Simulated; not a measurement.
# C2H5ClGeO at 8 levels of theory: results, times and hardware

C2H5ClGeO (SMILES [CH3][GeH]([Cl])[CH]=O) has 10 atoms, and is taken here as neutral and with spin multiplicity 1. A run at the CCSD(T)/def2-TZVPP level (253 basis functions) finished in 3.3 min, on 4 threads of an Arm Neoverse V2. Every run below took under five minutes.

Neighbour distances include: Ge–Cl 2.17 Å, Ge–C 1.94 to 2.01 Å, C–O 1.20 Å, Ge–H 1.54 Å. Single points, run with an electronic-structure code. Each one ran with 4 threads of an Arm Neoverse V2.

| Method | Basis | Energy (hartree) | Correlation energy (hartree) | HOMO–LUMO gap (eV) | Dipole (D) | Wall time | Notes |
| --- | --- | --- | --- | --- | --- | --- | --- |
| PBE-D4 | def2-TZVPP (253 functions) | −2691.07309 | – | 2.89 | 1.12 | 2.3 s | also forces |
| r²SCAN-D4 | def2-TZVPP (253 functions) | −2691.63232 | – | 3.35 | 1.17 | 4.5 s | also forces |
| PBE0-D4 | def2-TZVPP (253 functions) | −2691.17026 | – | 5.43 | – | 3.1 s |  |
| ωB97M-V | def2-TZVPP (253 functions) | −2691.55286 | – | 9.94 | 1.19 | 11 s | also forces |
| ωB97X-V | def2-TZVPP (253 functions) | −2691.44819 | – | 10.14 | – | 7.5 s |  |
| B2PLYP | def2-TZVPP (253 functions) | −2691.13598 | – | – | – | 6.0 s | 17 frozen orbitals |
| MP2 | def2-QZVPP (480 functions) | −2689.87310 | −1.32624 | – | – | 23 s | 17 frozen orbitals |
| CCSD(T) | def2-TZVPP (253 functions) | −2689.56955 | −1.08413 | – | – | 3.3 min | 17 frozen orbitals |

On like hardware and at like settings, r²SCAN-D4/def2-TZVPP took about 1.9 times as long as PBE-D4/def2-TZVPP, and ωB97M-V/def2-TZVPP about 4.8 times. No ratio to PBE-D4/def2-TZVPP is drawn for the other higher levels, since the runs differ in settings.

The CCSD(T)/def2-TZVPP run was launched with `dft run in.yaml --threads 4 --pin off --events-out ev --progress --plain --max-ram 10444MiB`.

Times are wall-clock times, each measured once on a shared host, where other jobs can slow it. The times of the program are those of a development build of December 2026. Unless noted, its times include a search for a lower state from other starts. The results hold for the settings shown, and need not be converged.
